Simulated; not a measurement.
# Timings for V2O5: PBEsol and r²SCAN

The system is a periodic cell of composition V2O5. A relaxation of the atoms at the r²SCAN level (21 atoms, 8×8×4 k mesh) finished in 6.1 min, on 4 threads of a virtual AMD Turin (Zen 5). Every run below took under ten minutes.

Starting cell: 21 atoms, space group C2/m, edges of 7.884, 7.884 and 10.160 Å, angles of 110.2°, 110.2° and 26.2°, 12.43 Å³ per atom. Relaxations of the atoms, run with an electronic-structure code. Settings: an 8×8×4 k mesh; no spin polarisation.

| Method | Basis | Gap (eV) | Wall time | Hardware | Notes |
| --- | --- | --- | --- | --- | --- |
| PBEsol | PAW, 420 eV | 1.45 | 3.0 min | 4 threads, Intel Xeon Platinum 8488C (Sapphire Rapids) |  |
| r²SCAN | PAW, 500 eV | 1.74 | 6.1 min | 4 threads, virtual AMD Turin (Zen 5) | also fields on a grid |

No cost ratio is given, since the runs differ in hardware and settings.

The r²SCAN run was launched with `dft run input.yaml --threads 4 --pin off --max-ram 10240MiB --backend cpu --events-out ev --progress --plain --runs-dir out`.

Each time is the wall time of a single run on a host shared with other jobs, which makes it rough. The program was a development build of December 2026, and later builds may differ in speed. Gaps are read on the k mesh, which can miss the band edges. The results hold for the settings shown, and need not be converged.
